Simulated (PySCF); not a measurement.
# C4H9F3Si2 at 2 levels of theory: results, times and hardware

C4H9F3Si2 (SMILES FC(F)(F)C1CC[SiH2][SiH2]1) has 18 atoms, and is taken here as neutral and with spin multiplicity 1. An NMR calculation at the PBE0/pcSseg-1 level (212 basis functions) took 39 s in PySCF, on 1 thread of an Arm Neoverse V1.

Neighbour distances include: Si–Si 2.34 Å, Si–C 1.91 to 1.93 Å, C–F 1.34 Å, C–C 1.50 to 1.54 Å. NMR calculations, computed with PySCF 2.14.0 (with in-house routines). Settings: pcSseg-1 (212 functions); density fitting. Each run used 1 thread of an Arm Neoverse V1.

| Method | Mean C shielding (ppm) | Mean H shielding (ppm) | HOMO–LUMO gap (eV) | Wall time | Notes |
| --- | --- | --- | --- | --- | --- |
| B97-2 | 132.0 | 28.88 | 7.68 | 39 s |  |
| PBE0 | 132.3 | 28.73 | 7.90 | 39 s | also field gradients |

No ratio is drawn from the two times, since the runs differ in settings.

Times are wall-clock times, each measured once on a host shared with other jobs, which makes it rough. The results hold for the settings shown, and need not be converged.
